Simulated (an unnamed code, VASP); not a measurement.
SnGe7 at 2 levels of theory: results, times and hardware

The system is a periodic cell of composition SnGe7. A run at the r²SCAN level (64 atoms, 1×1×1 shifted k mesh) took 10 s in the unnamed code, on one NVIDIA H100 GPU and 4 threads of an AMD EPYC 7R13 (Zen 3).

Cell: 64 atoms, space group P1, edges of 11.569 Å, angles of 90°, 24.19 Å³ per atom. Single point with forces, populations and analysis of states, computed with the unnamed code. Settings: plane waves to 500 eV with PAW; a 1×1×1 shifted k mesh; no spin polarisation; symmetry off. r²SCAN took 10 s on one NVIDIA H100 GPU and 4 threads of an AMD EPYC 7R13 (Zen 3). Result: gap 0.68 eV, largest force 0.042 eV/Å.

The cell is the same as above. Single point with forces and stress, run with VASP 6.6.1. Settings: plane waves to 550 eV with PAW (Ge_d, Sn_d); a 1×1×1 shifted k mesh; no spin polarisation; symmetry off; PBEsol with 4 MPI ranks on an Intel Xeon Platinum 8259CL (Cascade Lake). Result: pressure 0.0 GPa, largest force 0.017 eV/Å.

The r²SCAN run was launched with:
    dft run in.yaml --threads 4 --pin off --max-ram 42750MiB --runs-dir r --events-out ev --progress --plain --backend cuda --devices 0, --max-vram 37GiB

Each time is the wall time of a single run on a host shared with other jobs, which makes it rough. Other jobs may have used the GPU too. The unnamed code was a development build of December 2026, and later builds may differ in speed. Gaps are read on the k mesh, which can miss the band edges. Results belong to these settings; their convergence is not shown here.
